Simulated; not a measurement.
# Timings for CuB7: PBE, PBE0 and more

CuB7 has 8 atoms, and is taken here as neutral and with spin multiplicity 3, which need not be its ground state. A run at the PBE0-D4/def2-TZVPD level (307 basis functions) finished in 29 s, on 4 threads of an Arm Neoverse V2. Every run below took under a minute.

Neighbour distances: Cu–B 1.90 Å, B–B 1.54 to 1.77 Å. Single points, run with an electronic-structure code. Settings: def2-TZVPD (307 functions); unrestricted; no search from other starts. Hardware for each run: 4 threads of an Arm Neoverse V2.

| Method | Energy (hartree) | Wall time | Notes |
| --- | --- | --- | --- |
| PBE-D4 | −1813.78450 | 13 s | started from an earlier run |
| PBE0-D4 | −1813.79489 | 29 s |  |
| r²SCANh-D4 | −1814.13345 | 40 s | started from an earlier run |

No ratio to PBE-D4 is drawn for PBE0-D4 or r²SCANh-D4, because of different settings or a start from an earlier run.

The PBE0-D4 run was launched with `dft run in.yaml --threads 4 --pin off --events-out ev --progress --plain --max-ram 4787MiB`.

Times are wall-clock times, each measured once on a shared host, where other jobs can slow it. The program was a development build of December 2026, and later builds may differ in speed. Results belong to these settings; their convergence is not shown here.
